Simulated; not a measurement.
# C2H4AlF at 6 levels of theory: results, times and hardware

C2H4AlF has 8 atoms, and is taken here as neutral and with spin multiplicity 1. A run at the CCSD(T)/def2-TZVPP level (191 basis functions) took 61 s, on 2 threads of an Arm Neoverse V1. Every run below took under five minutes.

Neighbour distances include: Al–F 2.06 Å, Al–C 1.96 Å, C–C 1.21 Å, Al–H 1.58 Å. Single points, computed with an electronic-structure code. Settings: def2-TZVPP (191 functions). Each one ran with 2 threads of an Arm Neoverse V1.
- PBE-D4: 2.2 s; energy −420.57523 hartree
- r²SCAN-D4: 4.5 s; energy −420.79648 hartree
- B3LYP-D4: 3.3 s; energy −420.95330 hartree
- PBE0-D4: 3.0 s; energy −420.60397 hartree, HOMO–LUMO gap 7.24 eV
- ωB97M-V: 11 s; energy −420.83622 hartree
- CCSD(T) (8 frozen orbitals): 61 s; energy −420.16044 hartree, correlation energy −0.71090 hartree

With matching settings and hardware, r²SCAN-D4 took about 2.0 times as long as PBE-D4, ωB97M-V about 4.8 times and CCSD(T) about 28 times.

The CCSD(T) run was launched with `dft run in.yaml --threads 2 --pin off --events-out ev --progress --plain --max-ram 4352MiB`.

Each time is the wall time of a single run on a host shared with other jobs, which makes it rough. The program was a development build of December 2026, and later builds may differ in speed. Unless noted, its times include a search for a lower state from other starts. The results hold for the settings shown, and need not be converged.
